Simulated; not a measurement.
# How long does r²SCAN take for BCl3?

BCl3 has 4 atoms, and is taken here as neutral and with spin multiplicity 1. A run at the r²SCAN-D4/def2-SVP level (68 basis functions) took 3.9 s, on 1 thread of an AMD EPYC (Zen 3). Every run below took under ten seconds.

Neighbour distances: Cl–Cl 2.45 Å, B–Cl 1.61 to 1.65 Å. Single points, computed with an electronic-structure code. Hardware for each run: 1 thread of an AMD EPYC (Zen 3).

| Method | Basis | Energy (hartree) | Wall time | Notes |
| --- | --- | --- | --- | --- |
| r²SCAN-D4 | def2-SVP (68 functions) | −1404.85516 | 3.9 s | no search from other starts |
| HF | STO-3G (32 functions) | −1387.92977 | 0.80 s |  |

No ratio is drawn from the two times, since the runs differ in settings.

The r²SCAN-D4/def2-SVP run was launched with `dft run input.yaml --threads 1 --pin off --max-ram 2610MiB --events-out events.jsonl --progress --plain --runs-dir runs`.

Each time is the wall time of a single run on a host shared with other jobs, which makes it rough. The times of the program are those of a development build of December 2026. Unless noted, its times include a search for a lower state from other starts. Results belong to these settings; their convergence is not shown here.
